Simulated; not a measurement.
How long does r²SCAN take for RbO3?

The system is a crystal of composition RbO3. A relaxation of cell and atoms at the r²SCAN level (4 atoms, 12×12×12 k mesh) needed 2.9 min, on 1 thread of an Arm Neoverse V2.

Starting cell: 4 atoms, space group Pm-3m, edges of 4.238 Å, angles of 90°, 19.04 Å³ per atom. Relaxations of cell and atoms, run with an electronic-structure code. Further output: populations. Settings: a 12×12×12 k mesh; spin-polarised.

Method  Basis        Relaxed volume (Å³/atom)  Gap (eV)  Net moment (μB)  Wall time  Hardware
PBE     PAW, 420 eV  17.57                     none      5.00             1.7 min    1 thread, Arm Neoverse V1
r²SCAN  PAW, 500 eV  16.35                     none      5.00             2.9 min    1 thread, Arm Neoverse V2

No ratio is drawn from the two times, since the runs differ in hardware and settings.

The r²SCAN run was launched with:
    dft run input.yaml --threads 1 --pin off --max-ram 3072MiB --backend cpu --events-out ev --progress --plain --runs-dir out

Each time is the wall time of a single run on a host shared with other jobs, which makes it rough. The program was a development build of December 2026, and later builds may differ in speed. With spin, its times can include a search for a lower state. Some runs may not have reached the lowest state. The results hold for the settings shown, and need not be converged.
